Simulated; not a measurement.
# How long does r²SCAN take for LaCuO2?

The system is a crystal of composition LaCuO2. A relaxation of cell and atoms at the r²SCAN+rVV10 level (8 atoms, 6×6×4 k mesh) needed 92 s, on 4 threads of an Arm Neoverse V2.

Starting cell: 8 atoms, space group Pmmn, edges of 3.920, 3.820 and 7.882 Å, angles of 90°, 14.75 Å³ per atom. Relaxation of cell and atoms, run with an electronic-structure code. Settings: plane waves to 500 eV with PAW; a 6×6×4 k mesh; no spin polarisation. r²SCAN+rVV10 took 92 s on 4 threads of an Arm Neoverse V2. Result: relaxed volume 14.90 Å³/atom, gap 1.27 eV.

Starting cell: 8 atoms, edges of 3.884, 3.826 and 7.869 Å, angles of 90.4°, 89.7° and 90°, 14.62 Å³ per atom. Relaxation of cell and atoms, run with an electronic-structure code. Settings: plane waves to 420 eV with PAW; a 4×4×2 k mesh; no spin polarisation. PBEsol took 50 s on 4 threads of an Arm Neoverse V2. Result: relaxed volume 14.77 Å³/atom, gap 1.09 eV.

The r²SCAN+rVV10 run was launched with `dft run input.yaml --threads 4 --pin off --max-ram 4608MiB --backend cpu --events-out ev --progress --plain --runs-dir out`.

Each time is the wall time of a single run on a shared host, where other jobs can slow it. The times of the program are those of a development build of December 2026. Gaps are read on the k mesh, which can miss the band edges. The results hold for the settings shown, and need not be converged.
